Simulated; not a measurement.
Li2TeS3 at 2 levels of theory: results, times and hardware

The system is a crystal of composition Li2TeS3. A relaxation of cell and atoms at the r²SCAN+rVV10 level (6 atoms, 12×12×4 k mesh) took 70 s, on 2 threads of an Arm Neoverse V2. Every run below took under five minutes.

Starting cell: 6 atoms, space group P-3m1, edges of 3.834, 3.834 and 9.045 Å, angles of 90°, 90° and 120°, 19.19 Å³ per atom. Relaxation of cell and atoms, computed with an electronic-structure code. Settings: plane waves to 500 eV with PAW; a 12×12×4 k mesh; no spin polarisation. r²SCAN+rVV10 took 70 s on 2 threads of an Arm Neoverse V2. Result: relaxed volume 19.78 Å³/atom, no gap.

Starting cell: 6 atoms, space group P-3m1, edges of 4.064, 4.064 and 10.084 Å, angles of 90°, 90° and 120°, 24.04 Å³ per atom. Relaxation of cell and atoms, computed with an electronic-structure code. Settings: plane waves to 420 eV with PAW; a 6×6×2 k mesh; no spin polarisation. PBEsol took 12 s on 2 threads of an Arm Neoverse V2. Result: relaxed volume 19.19 Å³/atom, no gap.

The r²SCAN+rVV10 run was launched with:
    dft run input.yaml --threads 2 --pin off --max-ram 2211MiB --backend cpu --events-out ev --progress --plain --runs-dir out

Each time is the wall time of a single run on a host shared with other jobs, which makes it rough. The times of the program are those of a development build of December 2026. The results hold for the settings shown, and need not be converged.
